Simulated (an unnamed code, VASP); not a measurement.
How long does r²SCAN take for NaYCl4?

The system is a crystal of composition NaYCl4. A relaxation of cell and atoms at the r²SCAN+rVV10 level (6 atoms, 4×4×4 k mesh) finished in 40 min in VASP, with 1 MPI rank on an AMD EPYC (Zen 5).

Starting cell: 6 atoms, space group P4/mmm, edges of 5.165, 5.165 and 8.422 Å, angles of 90°, 37.44 Å³ per atom. Relaxation of cell and atoms, computed with VASP 6.6.1. Settings: plane waves to 550 eV with PAW (Cl, Na_pv, Y_sv); a 4×4×4 k mesh; no spin polarisation. r²SCAN+rVV10 took 40 min with 1 MPI rank on an AMD EPYC (Zen 5). Result: relaxed volume 38.03 Å³/atom, gap 4.00 eV.

The time of r²SCAN+rVV10 includes a first relaxation with PBE, which took 7.7 min.

Starting cell: 6 atoms, space group P1, edges of 4.560, 4.645 and 6.748 Å, angles of 89°, 89.8° and 90.6°, 23.82 Å³ per atom. Relaxation of cell and atoms, computed with the unnamed code. Settings: plane waves to 420 eV with PAW; a 4×4×4 k mesh; no spin polarisation; PBEsol. Result: relaxed volume 23.74 Å³/atom, gap 3.13 eV.

Each step of the r²SCAN+rVV10 run was launched with:
    mpirun -np 1 vasp_std > vasp.out

Times are wall-clock times, each measured once on a shared host, where other jobs can slow it. Gaps are read on the k mesh, which can miss the band edges. The results hold for the settings shown, and need not be converged.
